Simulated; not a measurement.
# Zn6Ga10P10S6 at 2 levels of theory: results, times and hardware

The system is an interface cell of composition Zn6Ga10P10S6. A run at the HSE06 level (32 atoms, 4×3×1 k mesh) finished in 41 s, on one NVIDIA H100 GPU and 4 threads of an AMD EPYC 7R13 (Zen 3). Every run below took under a minute.

Cell: 32 atoms, edges of 3.846, 5.438 and 30.487 Å, angles of 90°. Single points with forces, populations and analysis of states, computed with an electronic-structure code. Settings: a 4×3×1 k mesh; no spin polarisation. Hardware for each run: one NVIDIA H100 GPU and 4 threads of an AMD EPYC 7R13 (Zen 3).
- r²SCAN (plane waves to 500 eV with PAW): 5.1 s; gap 2.03 eV, largest force 0.078 eV/Å
- HSE06 (plane waves to 420 eV with PAW): 41 s; gap 2.44 eV, largest force 0.180 eV/Å

No cost ratio is given, since the runs differ in settings.

The HSE06 run was launched with `dft run in.yaml --threads 4 --pin off --max-ram 42750MiB --runs-dir r --events-out ev --progress --plain --backend cuda --devices 0, --max-vram 37GiB`.

Times are wall-clock times, each measured once on a host shared with other jobs, which makes it rough. Other jobs may have used the GPU too. The times of the program are those of a development build of December 2026. Gaps lie between the cell's highest filled and lowest empty level on the k mesh. Results belong to these settings; their convergence is not shown here.
